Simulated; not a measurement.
# CH3OS at 6 levels of theory: results, times and hardware

CH3OS has 6 atoms, and is taken here as neutral and with spin multiplicity 2. A run at the CCSD(T)/def2-TZVPP level (146 basis functions) finished in 47 s, on 2 threads of an Arm Neoverse V2.

Neighbour distances include: C–S 1.72 Å, C–O 1.36 Å, S–H 1.35 Å, O–H 0.96 Å. Single points, run with an electronic-structure code. Settings: def2-TZVPP (146 functions); unrestricted. Each run used 2 threads of an Arm Neoverse V2.
- PBE-D4: 1.8 s; energy −513.02602 hartree
- r²SCAN-D4: 3.6 s; energy −513.23780 hartree
- B3LYP-D4: 2.2 s; energy −513.34853 hartree
- PBE0-D4: 2.1 s; energy −513.05991 hartree
- ωB97M-V: 7.5 s; energy −513.25472 hartree
- CCSD(T) (7 frozen orbitals): 47 s; energy −512.63125 hartree, correlation energy −0.61686 hartree

No ratio to PBE-D4 is drawn for the higher levels, because of different settings or searches for a lower state.

The CCSD(T) run was launched with `dft run in.yaml --threads 2 --pin off --events-out ev --progress --plain --max-ram 4352MiB`.

Each time is the wall time of a single run on a shared host, where other jobs can slow it. The times of the program are those of a development build of December 2026. Unless noted, its times include a search for a lower state from other starts. The results hold for the settings shown, and need not be converged.
